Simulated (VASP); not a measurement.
Hf2WCrO6 at 2 levels of theory: results, times and hardware

The system is a crystal of composition Hf2WCrO6. A run at the r²SCAN level (10 atoms, 5×5×5 k mesh) finished in 8.1 min in VASP, with 1 MPI rank on an Intel Xeon Platinum 8559C (Emerald Rapids). Every run below took under ten minutes.

Cell: 10 atoms, space group I4/m, edges of 5.105, 5.105 and 5.356 Å, angles of 61.5°, 61.5° and 90°, 10.31 Å³ per atom. Single points with forces, stress and fields on a grid, computed with VASP 6.6.1. Settings: a 5×5×5 k mesh; no spin polarisation.

Method  Basis                                Gap (eV)  Pressure (GPa)  Largest force (eV/Å)  Wall time  Hardware
PBE     PAW (Cr_pv, Hf_pv, O, W_sv), 520 eV  none      39.2            8.645                 4.7 min    1 MPI rank, Intel Xeon Platinum 8259CL (Cascade Lake)
r²SCAN  PAW (Cr_pv, Hf_pv, O, W_sv), 660 eV  none      34.2            8.607                 8.1 min    1 MPI rank, Intel Xeon Platinum 8559C (Emerald Rapids)

No cost ratio is given, since the runs differ in hardware and settings. The forces show that the atoms are well away from equilibrium. The time of r²SCAN includes a first step with PBE, which took 2.7 min.

Each step of the r²SCAN run was launched with:
    mpirun -np 1 vasp_std > vasp.out

Times are wall-clock times, each measured once on a shared host, where other jobs can slow it. Results belong to these settings; their convergence is not shown here.
